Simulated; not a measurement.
# Timings for BN2H2: r²SCAN, CCSD(T) and more

BN2H2 (SMILES [NH]B=N) has 5 atoms, and is taken here as neutral and with spin multiplicity 2. A run at the CCSD(T)/def2-TZVP level (105 basis functions) finished in 11 s, on 2 threads of an Arm Neoverse V2. Every run below took under a minute.

Neighbour distances: B–N 1.32 Å, N–H 1.01 Å. Single points, computed with an electronic-structure code. Settings: unrestricted. Each one ran with 2 threads of an Arm Neoverse V2.
- PBE0 (def2-TZVPD, 129 functions; also forces): 3.3 s; energy −135.41321 hartree, dipole 2.48 D
- CCSD(T) (def2-TZVP, 105 functions; 3 frozen orbitals): 11 s; energy −135.28452 hartree, correlation energy −0.50320 hartree

No ratio is drawn from the two times, since the runs differ in settings. ⟨S²⟩ of the unrestricted determinant reaches 0.92, against 0.75 for a pure spin state.

Another geometry was used too. Neighbour distances: B–N 1.30 Å, N–H 0.99 Å. Single point, computed with an electronic-structure code. Settings: def2-SVP (52 functions); unrestricted; no search from other starts. r²SCAN-D4 took 0.99 s on 2 threads of an Arm Neoverse V2. Result: energy −135.34096 hartree.

The CCSD(T)/def2-TZVP run was launched with `dft run input.yaml --threads 2 --pin off --max-ram 4350MiB --events-out events.jsonl --progress --plain --runs-dir runs`.

Each time is the wall time of a single run on a host shared with other jobs, which makes it rough. The times of the program are those of a development build of December 2026. Unless noted, its times include a search for a lower state from other starts. The results hold for the settings shown, and need not be converged.
